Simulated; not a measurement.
Si2H6S2: results and run times by method

Si2H6S2 (SMILES [SiH3][SiH2]SS) has 10 atoms, and is taken here as neutral and with spin multiplicity 3, which need not be its ground state. A run at the PBE-QIDH/cc-pVTZ-DK level (220 basis functions) needed 9.5 s, on 4 threads of an Arm Neoverse V2.

Neighbour distances include: S–S 2.06 Å, Si–S 2.15 Å, Si–Si 2.34 Å, S–H 1.35 Å. Single point, computed with an electronic-structure code. Settings: cc-pVTZ-DK (220 functions); unrestricted. PBE-QIDH (20 frozen orbitals) took 9.5 s on 4 threads of an Arm Neoverse V2. Result: energy −1381.41918 hartree.

Another geometry was used too. Neighbour distances include: S–S 2.31 Å, Si–S 2.41 Å, Si–Si 2.63 Å, S–H 1.51 Å. The geometry need not be a minimum. Single point with forces, run with an electronic-structure code. Settings: def2-SVPD (150 functions); unrestricted. B97M-V took 32 s on 4 threads of an Arm Neoverse V2. Result: energy −1378.04386 hartree, dipole 1.42 D.

The PBE-QIDH/cc-pVTZ-DK run was launched with:
    dft run in.yaml --threads 4 --pin off --events-out ev --progress --plain --max-ram 10444MiB

Each time is the wall time of a single run on a shared host, where other jobs can slow it. The times of the program are those of a development build of December 2026. Unless noted, its times include a search for a lower state from other starts. The results hold for the settings shown, and need not be converged.
